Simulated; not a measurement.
# The cost of calculations on C2H5Sn

C2H5Sn (SMILES C=[CH][SnH2-]) has 8 atoms, and is taken here with a charge of −1 and with spin multiplicity 1. A run at the CCSD(T)/def2-SVPD level (112 basis functions) needed 11 s, on 2 threads of an Arm Neoverse V2. Every run below took under a minute.

Neighbour distances: Sn–C 2.24 Å, C–C 1.34 Å, Sn–H 1.81 Å, C–H 1.10 Å. Single points, run with an electronic-structure code. Settings: core potential. Each one ran with 2 threads of an Arm Neoverse V2.
- PBE0 (def2-TZVPD, 175 functions; also forces): 3.9 s; energy −293.43317 hartree, HOMO–LUMO gap 4.35 eV
- MP2 (def2-TZVPPD, 215 functions; 6 frozen orbitals): 3.9 s; energy −292.66485 hartree, correlation energy −0.67913 hartree
- CCSD(T) (def2-SVPD, 112 functions; 6 frozen orbitals): 11 s; energy −292.37034 hartree, correlation energy −0.47950 hartree

No ratio to PBE0/def2-TZVPD is drawn for MP2/def2-TZVPPD or CCSD(T)/def2-SVPD, since the runs differ in settings.

Another geometry was used too. Neighbour distances: Sn–C 2.26 Å, C–C 1.32 Å, Sn–H 1.85 Å, C–H 1.08 to 1.09 Å. Single point, computed with an electronic-structure code. Settings: def2-SVPD (112 functions); no search from other starts; core potential. r²SCAN-D4 took 1.6 s on 2 threads of an Arm Neoverse V2. Result: energy −293.46358 hartree.

The CCSD(T)/def2-SVPD run was launched with `dft run input.yaml --threads 2 --pin off --max-ram 4350MiB --events-out events.jsonl --progress --plain --runs-dir runs`.

Times are wall-clock times, each measured once on a shared host, where other jobs can slow it. The times of the program are those of a development build of December 2026. Unless noted, its times include a search for a lower state from other starts. Results belong to these settings; their convergence is not shown here.
